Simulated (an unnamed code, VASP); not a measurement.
# The cost of calculations on MgB2

The system is a crystal of composition MgB2. A relaxation of cell and atoms at the HSE06 level (3 atoms, 6×6×4 k mesh) took 44 s in the unnamed code, on one NVIDIA H100 GPU and 2 threads of an AMD EPYC 7R13 (Zen 3).

Starting cell: 3 atoms, space group P6/mmm, edges of 3.085, 3.085 and 3.523 Å, angles of 90°, 90° and 120°, 9.68 Å³ per atom. Relaxations of cell and atoms, computed with the unnamed code. Settings: no spin polarisation.

| Method | Basis | k mesh | Relaxed volume (Å³/atom) | Gap (eV) | Wall time | Hardware |
| --- | --- | --- | --- | --- | --- | --- |
| PBE | PAW, 420 eV | 8×8×6 | 9.61 | none | 6.9 s | 1 thread, Intel Xeon Platinum 8175M (Skylake) |
| r²SCAN | PAW, 500 eV | 10×10×8 | 9.54 | none | 3.4 s | 2 threads, Intel Xeon 6975P-C (Granite Rapids) |
| HSE06 | PAW, 420 eV | 6×6×4 | 9.44 | none | 44 s | 1 × NVIDIA H100 + 2 threads, AMD EPYC 7R13 (Zen 3) |
| PBE0 | PAW, 420 eV | 6×6×4 | 9.43 | none | 47 s | 1 × NVIDIA H100 + 2 threads, AMD EPYC 7R13 (Zen 3) |

No ratio to PBE is drawn for r²SCAN, HSE06 or PBE0, since the runs differ in hardware and settings.

The cell is the same as at the start above. Single points with forces and stress, run with VASP 6.6.1. Settings: plane waves to 520 eV with PAW (B, Mg); no spin polarisation.

| Method | k mesh | Gap (eV) | Pressure (GPa) | Hardware | Notes |
| --- | --- | --- | --- | --- | --- |
| PBEsol | 10×10×8 | none | −3.0 | 1 MPI rank, Intel Xeon 6975P-C (Granite Rapids) |  |
| r²SCAN | 10×10×8 | none | −2.5 | 1 MPI rank, Intel Xeon 6975P-C (Granite Rapids) |  |
| HF | 5×5×4 | none | 2.7 | 1 MPI rank, AMD EPYC 9R14 (Zen 4) |  |
| PBE0 | 8×8×6 | none | −2.6 | 1 MPI rank, Intel Xeon Platinum 8259CL (Cascade Lake) | also fields on a grid |

Each step of the PBE0 (VASP) run was launched with `mpirun -np 1 vasp_std > vasp.out`.

Each time is the wall time of a single run on a host shared with other jobs, which makes it rough. Other jobs may have used the GPU too. The unnamed code was a development build of December 2026, and later builds may differ in speed. The 5×5×4 mesh is coarse. Results belong to these settings; their convergence is not shown here.
